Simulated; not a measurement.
# CH7Si2: results and run times by method

CH7Si2 (SMILES C[SiH+][SiH3]) has 10 atoms, and is taken here with a charge of +1 and with spin multiplicity 1. A run at the CCSD(T)/def2-TZVPP level (213 basis functions) needed 46 s, on 2 threads of an Arm Neoverse V2. Every run below took under a minute.

Neighbour distances: Si–Si 2.36 Å, Si–C 1.82 Å, Si–H 1.48 Å, C–H 1.09 to 1.10 Å. Single points, run with an electronic-structure code. Settings: def2-TZVPP (213 functions). Each run used 2 threads of an Arm Neoverse V2.

| Method | Energy (hartree) | Correlation energy (hartree) | HOMO–LUMO gap (eV) | Wall time | Notes |
| --- | --- | --- | --- | --- | --- |
| PBE-D4 | −620.66592 | – | – | 2.1 s |  |
| r²SCAN-D4 | −620.94436 | – | – | 4.1 s |  |
| B3LYP-D4 | −621.08804 | – | – | 2.7 s |  |
| PBE0-D4 | −620.73331 | – | 5.38 | 2.8 s |  |
| ωB97M-V | −620.94344 | – | – | 9.0 s |  |
| CCSD(T) | −620.03742 | −0.47051 | – | 46 s | 11 frozen orbitals |

With matching settings and hardware, r²SCAN-D4 took about 1.9 times as long as PBE-D4, ωB97M-V about 4.3 times and CCSD(T) about 22 times.

The CCSD(T) run was launched with `dft run in.yaml --threads 2 --pin off --events-out ev --progress --plain --max-ram 4352MiB`.

Each time is the wall time of a single run on a host shared with other jobs, which makes it rough. The program was a development build of December 2026, and later builds may differ in speed. Unless noted, its times include a search for a lower state from other starts. The results hold for the settings shown, and need not be converged.
